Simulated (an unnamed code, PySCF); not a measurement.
# What r²SCAN and CCSD(T) cost for C7H5NS

C7H5NS (SMILES N#CC=Cc1cccs1) has 14 atoms, and is taken here as neutral and with spin multiplicity 1. A run at the CCSD(T)/def2-SVP level (155 basis functions) finished in 50 s in the unnamed code, on 4 threads of an Arm Neoverse V1.

Neighbour distances: C–S 1.71 to 1.74 Å, C–N 1.16 Å, C–C 1.35 to 1.44 Å, C–H 1.09 to 1.10 Å. Single points, run with the unnamed code. Each one ran with 4 threads of an Arm Neoverse V1.
- MP2 (def2-TZVPP, 360 functions; 13 frozen orbitals): 15 s; energy −721.50946 hartree, correlation energy −1.45380 hartree
- CCSD(T) (def2-SVP, 155 functions; 13 frozen orbitals): 50 s; energy −720.84533 hartree, correlation energy −1.29097 hartree

No ratio is drawn from the two times, since the runs differ in settings.

Another geometry was used too. Neighbour distances: C–S 1.71 to 1.74 Å, C–N 1.15 Å, C–C 1.35 to 1.43 Å, C–H 1.07 to 1.08 Å. TDDFT calculation with polarisability, run with PySCF 2.14.0 (with in-house routines). Settings: def2-SVPD (227 functions); density fitting; PBE0 (6 singlets and 2 triplets). Result: lowest singlet excitation 4.18 eV, HOMO–LUMO gap 4.50 eV.

Neighbour distances: C–S 1.71 to 1.74 Å, C–N 1.15 Å, C–C 1.35 to 1.43 Å, C–H 1.07 to 1.08 Å. Single point, computed with the unnamed code. Settings: def2-SVP (155 functions); no search from other starts. r²SCAN-D4 took 2.1 s on 4 threads of an Arm Neoverse V1. Result: energy −722.07941 hartree.

The CCSD(T)/def2-SVP run was launched with `dft run input.yaml --threads 4 --pin off --max-ram 7830MiB --events-out events.jsonl --progress --plain --runs-dir runs`.

Each time is the wall time of a single run on a shared host, where other jobs can slow it. The unnamed code was a development build of December 2026, and later builds may differ in speed. Unless noted, its times include a search for a lower state from other starts. Results belong to these settings; their convergence is not shown here.
